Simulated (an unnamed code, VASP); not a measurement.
# What r²SCAN cost for Cd2SnSe3

The system is a crystal of composition Cd2SnSe3. A relaxation of cell and atoms at the r²SCAN+rVV10 level (6 atoms, 8×8×8 k mesh) took 9.5 min in the unnamed code, on 2 threads of an Arm Neoverse V1.

Starting cell: 6 atoms, space group Immm, edges of 8.744 Å, angles of 159.5°, 144° and 41.8°, 22.92 Å³ per atom. Relaxation of cell and atoms, run with the unnamed code. Settings: plane waves to 500 eV with PAW; an 8×8×8 k mesh; no spin polarisation. r²SCAN+rVV10 took 9.5 min on 2 threads of an Arm Neoverse V1. Result: relaxed volume 23.99 Å³/atom, no gap.

The cell is the same as at the start above. Single point with forces, stress and fields on a grid, run with VASP 6.6.1. Settings: plane waves to 500 eV with PAW (Cd, Se, Sn_d); a 6×6×6 k mesh; no spin polarisation; PBEsol. Result: no gap, pressure 0.2 GPa, largest force 0.021 eV/Å.

The r²SCAN+rVV10 run was launched with `dft run input.yaml --threads 2 --pin off --max-ram 2211MiB --backend cpu --events-out ev --progress --plain --runs-dir out`.

Each time is the wall time of a single run on a shared host, where other jobs can slow it. The unnamed code was a development build of December 2026, and later builds may differ in speed. Results belong to these settings; their convergence is not shown here.
